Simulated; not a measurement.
# CH2AlKSi: results and run times by method

CH2AlKSi has 6 atoms, and is taken here as neutral and with spin multiplicity 1. A run at the r²SCAN-D4/def2-SVP level (84 basis functions) finished in 0.99 s, on 2 threads of an Intel Xeon Platinum 8581C (Emerald Rapids). Every run below took under ten seconds.

Neighbour distances include: K–Al 2.99 Å, Al–Si 2.73 Å, Si–C 1.73 Å, Al–C 1.95 Å. Single points, computed with an electronic-structure code. Each run used 2 threads of an Intel Xeon Platinum 8581C (Emerald Rapids).

| Method | Basis | Energy (hartree) | Wall time | Notes |
| --- | --- | --- | --- | --- |
| r²SCAN-D4 | def2-SVP (84 functions) | −1170.57638 | 0.99 s | no search from other starts |
| HF | STO-3G (38 functions) | −1155.91025 | 0.12 s |  |

No ratio is drawn from the two times, since the runs differ in settings.

The r²SCAN-D4/def2-SVP run was launched with `dft run input.yaml --threads 2 --pin off --max-ram 4350MiB --events-out events.jsonl --progress --plain --runs-dir runs`.

Times are wall-clock times, each measured once on a host shared with other jobs, which makes it rough. The times of the program are those of a development build of December 2026. Unless noted, its times include a search for a lower state from other starts. The results hold for the settings shown, and need not be converged.
